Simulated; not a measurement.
# CH4FGeSn at 3 levels of theory: results, times and hardware

CH4FGeSn has 8 atoms, and is taken here with a charge of +1 and with spin multiplicity 1. A run at the CCSD(T)/def2-SVP level (106 basis functions) took 9.3 s, on 2 threads of an Intel Xeon 6975P-C (Granite Rapids). Every run below took under ten seconds.

Neighbour distances include: Sn–Ge 2.72 Å, Sn–F 2.17 Å, Ge–F 2.05 Å, Ge–C 1.97 Å. Single points, run with an electronic-structure code. Settings: core potential. Hardware for each run: 2 threads of an Intel Xeon 6975P-C (Granite Rapids).
- PBE0 (def2-TZVPD, 223 functions; also forces): 5.7 s; energy −2431.10210 hartree, HOMO–LUMO gap 3.37 eV
- MP2 (def2-TZVPP, 216 functions; 15 frozen orbitals): 6.6 s; energy −2429.17466 hartree, correlation energy −0.96188 hartree
- CCSD(T) (def2-SVP, 106 functions; 15 frozen orbitals): 9.3 s; energy −2428.45200 hartree, correlation energy −0.68042 hartree

No ratio to PBE0/def2-TZVPD is drawn for MP2/def2-TZVPP or CCSD(T)/def2-SVP, since the runs differ in settings.

The CCSD(T)/def2-SVP run was launched with `dft run input.yaml --threads 2 --pin off --max-ram 4350MiB --events-out events.jsonl --progress --plain --runs-dir runs`.

Each time is the wall time of a single run on a shared host, where other jobs can slow it. The times of the program are those of a development build of December 2026. Unless noted, its times include a search for a lower state from other starts. The results hold for the settings shown, and need not be converged.
